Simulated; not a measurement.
# How long does B3LYP take for GeIClF?

GeIClF (SMILES [F][Ge]([Cl])[I]) has 4 atoms, and is taken here as neutral and with spin multiplicity 4, which need not be its ground state. A run at the B3LYP-D4/x2c-TZVPPall level (181 basis functions) finished in 18 s, on 4 threads of an AMD EPYC 7B13 (Zen 3). Every run below took under five minutes.

Neighbour distances: Ge–I 2.52 Å, Ge–Cl 2.15 Å, Ge–F 1.74 Å. Single point with forces, computed with an electronic-structure code. Settings: def2-TZVP (166 functions); unrestricted; core potential. B97M-V took 67 s on 4 threads of an AMD EPYC 7B13 (Zen 3). Result: energy −2934.14435 hartree, dipole 3.28 D.

Another geometry was used too. Neighbour distances: Ge–I 2.42 Å, Ge–Cl 2.06 Å, Ge–F 1.67 Å. The geometry need not be a minimum. Single point, run with an electronic-structure code. Settings: x2c-TZVPPall (181 functions); unrestricted. B3LYP-D4 took 18 s on 4 threads of an AMD EPYC 7B13 (Zen 3). Result: energy −9776.22396 hartree.

The B3LYP-D4/x2c-TZVPPall run was launched with `dft run in.yaml --threads 4 --pin off --events-out ev --progress --plain --max-ram 10444MiB`.

Times are wall-clock times, each measured once on a host shared with other jobs, which makes it rough. The program was a development build of December 2026, and later builds may differ in speed. Unless noted, its times include a search for a lower state from other starts. The results hold for the settings shown, and need not be converged.
